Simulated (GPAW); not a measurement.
# How long does r²SCAN take for Nb2InS4?

The system is a slab of composition Nb2InS4. A run at the r²SCAN level (7 atoms, 9×9×1 k mesh) took 4.5 min in GPAW, on 1 thread of an Arm Neoverse V2. Every run below took under five minutes.

Cell: 7 atoms, edges of 3.339, 3.339 and 26.876 Å, angles of 90°, 90° and 120°. Single points with forces, computed with GPAW 26.7.0. Settings: plane waves to 450 eV with PAW; a 9×9×1 k mesh; no spin polarisation. Hardware for each run: 1 thread of an Arm Neoverse V2.

| Method | Gap (eV) | Largest force (eV/Å) | Wall time |
| --- | --- | --- | --- |
| PBE | none | 0.277 | 89 s |
| r²SCAN | none | 0.461 | 4.5 min |

On like hardware and at like settings, r²SCAN took about 3.1 times as long as PBE.

The r²SCAN run was launched with `OMP_NUM_THREADS=1 python run.py`.

Times are wall-clock times, each measured once on a host shared with other jobs, which makes it rough. The results hold for the settings shown, and need not be converged.
